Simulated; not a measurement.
# Timings for Al2NH: PBE, CCSDT(Q) and more

Al2NH has 4 atoms, and is taken here as neutral and with spin multiplicity 5, which need not be its ground state. A run at the CCSDT(Q)/cc-pVDZ level (55 basis functions) finished in 1.8 min, on 1 thread of an Arm Neoverse V2. Every run below took under five minutes.

Neighbour distances: Al–Al 2.57 Å, Al–N 1.70 Å, N–H 1.01 Å. Single points, computed with an electronic-structure code. Hardware for each run: 1 thread of an Arm Neoverse V2.

| Method | Basis | Energy (hartree) | Correlation energy (hartree) | Dipole (D) | Wall time | Notes |
| --- | --- | --- | --- | --- | --- | --- |
| BLYP | cc-pVDZ (55 functions) | −540.02785 | – | – | 4.9 s | unrestricted |
| PBE | cc-pVDZ (55 functions) | −539.70714 | – | – | 4.2 s | unrestricted |
| r²SCAN | cc-pVDZ (55 functions) | −539.96731 | – | 1.99 | 7.0 s | unrestricted; also forces |
| HF | cc-pVDZ (55 functions) | −538.75626 | – | – | 1.7 s | unrestricted |
| B3LYP | cc-pVDZ (55 functions) | −540.07555 | – | – | 2.8 s | unrestricted |
| BHLYP | cc-pVDZ (55 functions) | −540.01141 | – | – | 2.7 s | unrestricted |
| PBE0 | cc-pVDZ (55 functions) | −539.75613 | – | 2.01 | 3.5 s | unrestricted; also forces |
| B2PLYP | cc-pVDZ (55 functions) | −539.74530 | – | – | 3.6 s | 11 frozen orbitals; unrestricted |
| MP2 | 6-31G (37 functions) | −538.79892 | −0.12595 | – | 2.2 s | 11 frozen orbitals; restricted open-shell; also forces |
| RPA@PBE | cc-pVDZ (55 functions) | −539.13537 | −0.40672 | – | 6.0 s | 11 frozen orbitals; unrestricted |
| SC-NEVPT2(4,6) | 6-31G (37 functions) | −539.62216 | – | – | 5.5 s | frozen core; restricted open-shell; scalar-relativistic; also forces |
| CCSD(T) | cc-pVDZ (55 functions) | −539.00741 | −0.25115 | – | 16 s | 11 frozen orbitals; unrestricted; also forces |
| CCSDT(Q) | cc-pVDZ (55 functions) | −539.01042 | −0.25416 | – | 1.8 min | 11 frozen orbitals; unrestricted |

No ratio to PBE/cc-pVDZ is drawn for the higher levels, because of different settings or searches for a lower state. CCSDT(Q)/cc-pVDZ lies 3.01 millihartree below CCSD(T)/cc-pVDZ.

The CCSDT(Q)/cc-pVDZ run was launched with `dft run in.yaml --threads 1 --pin off --events-out ev --progress --plain --max-ram 2393MiB`.

Times are wall-clock times, each measured once on a shared host, where other jobs can slow it. The program was a development build of December 2026, and later builds may differ in speed. Unless noted, its times include a search for a lower state from other starts. Results belong to these settings; their convergence is not shown here.
